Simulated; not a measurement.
# Mg3SnO4 at 2 levels of theory: results, times and hardware

The system is a crystal of composition Mg3SnO4. A run at the r²SCAN level (16 atoms, 10×10×2 k mesh) finished in 39 s, on 1 thread of an Intel Xeon Gold 6455B (Sapphire Rapids). Every run below took under a minute.

Cell: 16 atoms, space group P4/nmm, edges of 3.104, 3.104 and 19.266 Å, angles of 90°, 11.61 Å³ per atom. Single points with forces and stress, computed with an electronic-structure code. Settings: no spin polarisation. Hardware for each run: 1 thread of an Intel Xeon Gold 6455B (Sapphire Rapids).
- PBE (plane waves to 420 eV with PAW; 4×4×1 mesh): 3.4 s; gap 1.14 eV, pressure −0.1 GPa, largest force 0.020 eV/Å
- r²SCAN (plane waves to 500 eV with PAW; 10×10×2 mesh): 39 s; gap 1.53 eV, pressure −4.8 GPa, largest force 0.347 eV/Å

No cost ratio is given, since the runs differ in settings.

The r²SCAN run was launched with `dft run input.yaml --threads 1 --pin off --max-ram 2560MiB --backend cpu --events-out ev --progress --plain --runs-dir out`.

Times are wall-clock times, each measured once on a host shared with other jobs, which makes it rough. The times of the program are those of a development build of December 2026. Gaps are read on the k mesh, which can miss the band edges. Results belong to these settings; their convergence is not shown here.
